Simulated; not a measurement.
# What PBEsol and r²SCAN cost for Ti6Cr8O12

The system is an interface cell of composition Ti6Cr8O12. A relaxation of the atoms at the r²SCAN+rVV10 level (26 atoms, 10×10×1 k mesh) took 74 s, on one NVIDIA H100 GPU and 2 threads of an AMD EPYC 7R13 (Zen 3). Every run below took under five minutes.

Starting cell: 26 atoms, edges of 3.774, 3.774 and 31.212 Å, angles of 90°. Relaxation of the atoms, run with an electronic-structure code. Settings: plane waves to 500 eV with PAW (an earlier set); a 10×10×1 k mesh; no spin polarisation. r²SCAN+rVV10 took 74 s on one NVIDIA H100 GPU and 2 threads of an AMD EPYC 7R13 (Zen 3). Result: no gap.

Another structure of this composition, at the start: 26 atoms, edges of 3.773, 3.773 and 31.192 Å, angles of 90°. Relaxation of the atoms, computed with an electronic-structure code. Settings: plane waves to 420 eV with PAW (an earlier set); a 7×7×1 k mesh; no spin polarisation. PBEsol took 41 s on one NVIDIA H100 GPU and 2 threads of an AMD EPYC 7R13 (Zen 3). Result: no gap.

Times are wall-clock times, each measured once on a shared host, where other jobs can slow it. Other jobs may have used the GPU too. The program was a development build of December 2026, and later builds may differ in speed. Results belong to these settings; their convergence is not shown here.
